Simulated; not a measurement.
# Timings for BSiH5O2: HF and r²SCAN

BSiH5O2 (SMILES B=O.O[SiH3]) has 9 atoms, and is taken here as neutral and with spin multiplicity 1. A run at the r²SCAN-D4/def2-SVP level (85 basis functions) finished in 1.4 s, on 2 threads of an Arm Neoverse V1.

Neighbour distances include: Si–O 1.61 Å, B–O 1.19 Å, Si–H 1.46 to 1.47 Å, O–H 0.96 Å. No bond of normal length joins BHO and SiH4O, which come within 1.89 Å. Single points, computed with an electronic-structure code. Each run used 2 threads of an Arm Neoverse V1.

| Method | Basis | Energy (hartree) | Wall time | Notes |
| --- | --- | --- | --- | --- |
| r²SCAN-D4 | def2-SVP (85 functions) | −467.50406 | 1.4 s | no search from other starts |
| HF | STO-3G (29 functions) | −460.59391 | 0.12 s |  |

No ratio is drawn from the two times, since the runs differ in settings.

The r²SCAN-D4/def2-SVP run was launched with `dft run input.yaml --threads 2 --pin off --max-ram 4350MiB --events-out events.jsonl --progress --plain --runs-dir runs`.

Times are wall-clock times, each measured once on a shared host, where other jobs can slow it. The program was a development build of December 2026, and later builds may differ in speed. Unless noted, its times include a search for a lower state from other starts. The results hold for the settings shown, and need not be converged.
